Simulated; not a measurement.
# The cost of calculations on Ta3InN4

The system is a crystal of composition Ta3InN4. A run at the r²SCAN level (8 atoms, 12×12×4 k mesh) needed 8.9 min, on 1 thread of an Arm Neoverse N1. Every run below took under ten minutes.

Cell: 8 atoms, space group P-6m2, edges of 3.012, 3.012 and 12.727 Å, angles of 90°, 90° and 120°, 12.50 Å³ per atom. Single points with forces and stress, computed with an electronic-structure code. Settings: no spin polarisation.

| Method | Basis | k mesh | Gap (eV) | Pressure (GPa) | Largest force (eV/Å) | Wall time | Hardware | Notes |
| --- | --- | --- | --- | --- | --- | --- | --- | --- |
| PBE | PAW, 420 eV | 12×12×2 | none | 0.1 | 0.015 | 8.9 s | 4 threads, Arm Neoverse N1 |  |
| r²SCAN | PAW, 500 eV | 12×12×4 | none | −4.3 | 0.207 | 8.9 min | 1 thread, Arm Neoverse N1 | also bands on a path, DOS, Bader charges, populations and fields on a grid |

No ratio is drawn from the two times, since the runs differ in hardware and settings.

The r²SCAN run was launched with `dft run input.yaml --threads 1 --pin off --max-ram 2560MiB --backend cpu --events-out ev --progress --plain --runs-dir out`.

Each time is the wall time of a single run on a host shared with other jobs, which makes it rough. The times of the program are those of a development build of December 2026. The results hold for the settings shown, and need not be converged.
